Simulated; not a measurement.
# Timings for NaHfCPO7: PBE and r²SCAN

The system is a periodic cell of composition NaHfCPO7. A run at the r²SCAN level (22 atoms, 4×3×3 k mesh) needed 2.6 min, on 1 thread of an AMD EPYC 7R43 (Zen 3). Every run below took under five minutes.

Cell: 22 atoms, space group P2_1, edges of 5.555, 6.656 and 9.308 Å, angles of 90°, 92.3° and 90°, 15.63 Å³ per atom. Single points with forces, stress, populations and field gradients, computed with an electronic-structure code. Settings: a 4×3×3 k mesh; no spin polarisation. Each one ran with 1 thread of an AMD EPYC 7R43 (Zen 3).
- PBE (plane waves to 420 eV with PAW; also fields on a grid): 90 s; gap 4.62 eV, pressure 0.6 GPa, largest force 0.630 eV/Å
- r²SCAN (plane waves to 500 eV with PAW): 2.6 min; gap 5.13 eV, pressure −3.1 GPa, largest force 1.303 eV/Å

No ratio is drawn from the two times, since the runs differ in settings. The forces show that the atoms are well away from equilibrium.

The r²SCAN run was launched with `dft run input.yaml --threads 1 --pin off --max-ram 2560MiB --backend cpu --events-out ev --progress --plain --runs-dir out`.

Times are wall-clock times, each measured once on a shared host, where other jobs can slow it. The program was a development build of December 2026, and later builds may differ in speed. Gaps are read on the k mesh, which can miss the band edges. The results hold for the settings shown, and need not be converged.
